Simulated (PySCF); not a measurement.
# Timings for C8H10N3: r²SCAN and ωB97X

C8H10N3 (SMILES c1c[nH+]c[nH]1.c1ccncc1) has 21 atoms, and is taken here with a charge of +1 and with spin multiplicity 1. A run at the ωB97X-D3(BJ)/ma-def2-SVP level (248 basis functions) needed 43 s in PySCF, on 1 thread of an Intel Xeon Platinum 8175M (Skylake). Every run below took under five minutes.

Neighbour distances: C–N 1.32 to 1.37 Å, C–C 1.37 to 1.39 Å, N–H 1.02 to 1.19 Å, C–H 1.09 Å. No bond of normal length joins C3H5N2 and C5H5N, which come within 1.40 Å. Single points, computed with PySCF 2.14.0 (with in-house routines). Settings: density fitting. Hardware for each run: 1 thread of an Intel Xeon Platinum 8175M (Skylake).

| Method | Basis | Energy (hartree) | HOMO–LUMO gap (eV) | Wall time |
| --- | --- | --- | --- | --- |
| r²SCAN-D3(BJ) | def2-SVP (204 functions) | −474.30832 | 4.98 | 85 s |
| ωB97X-D3(BJ) | ma-def2-SVP (248 functions) | −474.78696 | 10.91 | 43 s |

No cost ratio is given, since the runs differ in settings.

Times are wall-clock times, each measured once on a host shared with other jobs, which makes it rough. Results belong to these settings; their convergence is not shown here.
